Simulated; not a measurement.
# C5H9NOS: results and run times by method

C5H9NOS (SMILES C=C(O)N(C)C(=C)S) has 17 atoms, and is taken here as neutral and with spin multiplicity 1. A run at the r²SCAN-D4/def2-SVP level (161 basis functions) finished in 7.5 s, on 2 threads of an Intel Xeon at 2.5 GHz (Skylake/Cascade Lake). Every run below took under ten seconds.

Neighbour distances include: C–S 1.79 Å, C–O 1.36 Å, C–N 1.38 to 1.45 Å, C–C 1.33 Å. Single points, run with an electronic-structure code. Hardware for each run: 2 threads of an Intel Xeon at 2.5 GHz (Skylake/Cascade Lake).

| Method | Basis | Energy (hartree) | HOMO–LUMO gap (eV) | Wall time | Notes |
| --- | --- | --- | --- | --- | --- |
| r²SCAN-D4 | def2-SVP (161 functions) | −723.48464 | 4.31 | 7.5 s | no search from other starts |
| HF | STO-3G (53 functions) | −712.92116 | – | 1.3 s |  |

No cost ratio is given, since the runs differ in settings.

The r²SCAN-D4/def2-SVP run was launched with `dft run input.yaml --threads 2 --pin off --max-ram 5220MiB --events-out events.jsonl --progress --plain --runs-dir runs`.

Each time is the wall time of a single run on a host shared with other jobs, which makes it rough. The program was a development build of December 2026, and later builds may differ in speed. Unless noted, its times include a search for a lower state from other starts. Results belong to these settings; their convergence is not shown here.
